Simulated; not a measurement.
Timings for TiNH4ClF2: HF and r²SCANh

TiNH4ClF2 has 9 atoms, and is taken here as neutral and with spin multiplicity 1. A geometry optimisation at the r²SCANh/def2-SVP level (111 basis functions) needed 64 s, on 4 threads of an Intel Xeon Platinum 8259CL (Cascade Lake). Every run below took under five minutes.

Neighbour distances at the start include: Ti–F 1.74 Å, Ti–N 1.83 Å, Ti–H 1.70 Å, Cl–H 1.34 Å. No bond of normal length joins TiNH3F2 and HCl, which come within 1.86 Å. Geometry optimisation, run with an electronic-structure code. Settings: def2-SVP (111 functions). r²SCANh took 64 s on 4 threads of an Intel Xeon Platinum 8259CL (Cascade Lake). Result: energy −1566.03133 hartree, dipole 2.64 D.

Neighbour distances at the start include: Ti–F 1.74 Å, Ti–N 1.83 Å, Ti–H 1.69 Å, Cl–H 1.32 Å. No bond of normal length joins TiNH3F2 and HCl, which come within 1.87 Å. Geometry optimisation, computed with an electronic-structure code. Settings: def2-SVP (111 functions). HF took 48 s on 2 threads of an AMD EPYC 7R43 (Zen 3). Result: energy −1563.23745 hartree, dipole 2.85 D.

The r²SCANh run was launched with:
    dft run input.yaml --threads 4 --pin off --max-ram 5120MiB --backend cpu --events-out ev --progress --plain --runs-dir out

Times are wall-clock times, each measured once on a shared host, where other jobs can slow it. The program was a development build of December 2026, and later builds may differ in speed. Unless noted, its times include a search for a lower state from other starts. The results hold for the settings shown, and need not be converged.
